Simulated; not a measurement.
# What PBE and RPA@PBE cost for Ta2B2

Ta2B2 has 4 atoms, and is taken here as neutral and with spin multiplicity 5, which need not be its ground state. A run at the RPA@PBE/def2-TZVP level (142 basis functions) took 5.5 s, on 4 threads of an Arm Neoverse V2, building on an earlier run.

Neighbour distances: Ta–Ta 2.40 Å, Ta–B 2.15 Å, B–B 1.70 Å. Single points, run with an electronic-structure code. Settings: def2-TZVP (142 functions); unrestricted; no search from other starts; core potential; started from an earlier run. Each one ran with 4 threads of an Arm Neoverse V2.

| Method | Energy (hartree) | Correlation energy (hartree) | Wall time | Notes |
| --- | --- | --- | --- | --- |
| PBE-D4 | −163.49374 | – | 3.1 s |  |
| B97M-V | −163.50716 | – | 13 s |  |
| r²SCAN-D4 | −163.51492 | – | 8.5 s |  |
| PBE0-D4 | −163.38819 | – | 5.5 s |  |
| ωB97M-V | −163.24177 | – | 45 s |  |
| ωB97X-V | −163.34023 | – | 37 s |  |
| B2PLYP | −163.19220 | – | 7.0 s | 2 frozen orbitals |
| RPA@PBE | −163.05614 | −1.28735 | 5.5 s | 2 frozen orbitals |

No ratio to PBE-D4 is drawn for the higher levels, because of a start from an earlier run.

The RPA@PBE run was launched with `dft run in.yaml --threads 4 --pin off --events-out ev --progress --plain --max-ram 3916MiB`.

Times are wall-clock times, each measured once on a host shared with other jobs, which makes it rough. The program was a development build of December 2026, and later builds may differ in speed. The results hold for the settings shown, and need not be converged.
